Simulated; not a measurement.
# The cost of calculations on C2H8GeO

C2H8GeO has 12 atoms, and is taken here as neutral and with spin multiplicity 1. A run at the r²SCAN-D4/def2-SVP level (114 basis functions) needed 2.7 s, on 2 threads of an AMD EPYC 7R43 (Zen 3). Every run below took under ten seconds.

Neighbour distances: C–O 1.41 Å, Ge–H 1.62 to 1.64 Å, C–H 1.09 to 1.10 Å. No bond of normal length joins C2H6O and GeH2, which come within 2.34 Å. Single points, computed with an electronic-structure code. Hardware for each run: 2 threads of an AMD EPYC 7R43 (Zen 3).
- r²SCAN-D4 (def2-SVP, 114 functions; no search from other starts): 2.7 s; energy −2232.71360 hartree
- HF (STO-3G, 41 functions): 0.49 s; energy −2204.97778 hartree

No ratio is drawn from the two times, since the runs differ in settings.

The r²SCAN-D4/def2-SVP run was launched with `dft run input.yaml --threads 2 --pin off --max-ram 4350MiB --events-out events.jsonl --progress --plain --runs-dir runs`.

Each time is the wall time of a single run on a shared host, where other jobs can slow it. The program was a development build of December 2026, and later builds may differ in speed. Unless noted, its times include a search for a lower state from other starts. The results hold for the settings shown, and need not be converged.
